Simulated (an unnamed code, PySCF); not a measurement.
# C7H7OS: results and run times by method

C7H7OS (SMILES CC(C#[O+])c1cccs1) has 16 atoms, and is taken here with a charge of +1 and with spin multiplicity 1.

Neighbour distances: C–S 1.70 to 1.75 Å, C–O 1.13 Å, C–C 1.37 to 1.53 Å, C–H 1.07 to 1.09 Å. Single points, run with the unnamed code. Hardware for each run: 4 threads of an Arm Neoverse V1.

| Method | Basis | Energy (hartree) | Wall time | Notes |
| --- | --- | --- | --- | --- |
| r²SCAN-D4 | def2-SVP (165 functions) | −743.46128 | 3.3 s | no search from other starts |
| HF | STO-3G (56 functions) | −732.66971 | 0.30 s |  |

No cost ratio is given, since the runs differ in settings.

Another geometry was used too. Neighbour distances: C–S 1.70 to 1.75 Å, C–O 1.14 Å, C–C 1.37 to 1.53 Å, C–H 1.07 to 1.09 Å. NMR calculation, computed with PySCF 2.14.0 (with in-house routines). Settings: pcSseg-1 (195 functions); density fitting; continuum solvent, acetone; PBE0. Result: mean C shielding 72.0 ppm, mean H shielding 26.12 ppm, HOMO–LUMO gap 5.18 eV.

The r²SCAN-D4/def2-SVP run was launched with `dft run input.yaml --threads 4 --pin off --max-ram 7830MiB --events-out events.jsonl --progress --plain --runs-dir runs`.

Each time is the wall time of a single run on a host shared with other jobs, which makes it rough. The unnamed code was a development build of December 2026, and later builds may differ in speed. Unless noted, its times include a search for a lower state from other starts. The results hold for the settings shown, and need not be converged.
